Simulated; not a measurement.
# LiSrAlF6: results and run times by method

The system is a crystal of composition LiSrAlF6. A relaxation of cell and atoms at the r²SCAN level (18 atoms, 6×6×2 k mesh) took 27 s, on 8 threads of an Arm Neoverse V1. Every run below took under a minute.

Starting cell: 18 atoms, space group P-31c, edges of 5.040, 5.040 and 10.247 Å, angles of 90°, 90° and 120°, 12.52 Å³ per atom. Relaxations of cell and atoms, computed with an electronic-structure code. Further output: fields on a grid. Settings: a 6×6×2 k mesh; no spin polarisation. Each one ran with 8 threads of an Arm Neoverse V1.
- PBE (plane waves to 420 eV with PAW): 32 s; relaxed volume 13.24 Å³/atom, gap 7.35 eV
- PBEsol (plane waves to 420 eV with PAW): 23 s; relaxed volume 12.70 Å³/atom, gap 7.45 eV
- r²SCAN (plane waves to 500 eV with PAW): 27 s; relaxed volume 12.68 Å³/atom, gap 8.36 eV

No ratio to PBE is drawn for r²SCAN, since the runs differ in settings.

The r²SCAN run was launched with `dft run input.yaml --threads 8 --pin off --max-ram 14336MiB --backend cpu --events-out ev --progress --plain --runs-dir out`.

Each time is the wall time of a single run on a shared host, where other jobs can slow it. The program was a development build of December 2026, and later builds may differ in speed. Gaps are read on the k mesh, which can miss the band edges. The results hold for the settings shown, and need not be converged.
